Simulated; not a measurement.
# Timings for C4H3: HF and r²SCAN

C4H3 has 7 atoms, and is taken here with a charge of +1 and with spin multiplicity 1. A run at the r²SCAN-D4/def2-SVP level (71 basis functions) needed 1.7 s, on 1 thread of an Arm Neoverse V1. Every run below took under ten seconds.

Neighbour distances: C–C 1.41 to 1.77 Å, C–H 1.08 Å. Single points, computed with an electronic-structure code. Each run used 1 thread of an Arm Neoverse V1.
- r²SCAN-D4 (def2-SVP, 71 functions; no search from other starts): 1.7 s; energy −153.51638 hartree
- HF (STO-3G, 23 functions): 0.12 s; energy −150.89078 hartree

No ratio is drawn from the two times, since the runs differ in settings.

The r²SCAN-D4/def2-SVP run was launched with `dft run input.yaml --threads 1 --pin off --max-ram 2610MiB --events-out events.jsonl --progress --plain --runs-dir runs`.

Each time is the wall time of a single run on a shared host, where other jobs can slow it. The program was a development build of December 2026, and later builds may differ in speed. Unless noted, its times include a search for a lower state from other starts. The results hold for the settings shown, and need not be converged.
